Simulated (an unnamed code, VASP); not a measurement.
# Timings for Na4I4: HSE06 and more

The system is a slab of composition Na4I4. A run at the HSE06 level (8 atoms, 4×4×1 k mesh) took 67 s in the unnamed code, on one NVIDIA H100 GPU and 2 threads of an AMD EPYC 7R13 (Zen 3).

Cell: 8 atoms, edges of 4.525, 4.525 and 22.600 Å, angles of 90°. Single points with forces, populations and analysis of states, run with the unnamed code. Settings: a 4×4×1 k mesh; no spin polarisation. Each one ran with one NVIDIA H100 GPU and 2 threads of an AMD EPYC 7R13 (Zen 3).
- r²SCAN (plane waves to 500 eV with PAW; also fields on a grid): 21 s; gap 4.59 eV, largest force 0.046 eV/Å
- HSE06 (plane waves to 420 eV with PAW): 67 s; gap 4.81 eV, largest force 0.065 eV/Å

No ratio is drawn from the two times, since the runs differ in settings.

The cell is the same as above. Single points with forces and stress, run with VASP 6.6.1. Settings: plane waves to 520 eV with PAW (I, Na_pv); no spin polarisation. Hardware for each run: 1 MPI rank on an Intel Xeon Platinum 8488C (Sapphire Rapids).
- PBEsol (6×6×1 mesh; also fields on a grid): gap 3.73 eV, largest force 0.012 eV/Å
- r²SCAN (4×4×1 mesh): gap 4.60 eV, largest force 0.046 eV/Å

The HSE06 run was launched with `dft run in.yaml --threads 2 --pin off --max-ram 30400MiB --runs-dir r --events-out ev --progress --plain --backend cuda --devices 0, --max-vram 18GiB`.

Times are wall-clock times, each measured once on a host shared with other jobs, which makes it rough. Other jobs may have used the GPU too. The times of the unnamed code are those of a development build of December 2026. Gaps lie between the cell's highest filled and lowest empty level on the k mesh. The results hold for the settings shown, and need not be converged.
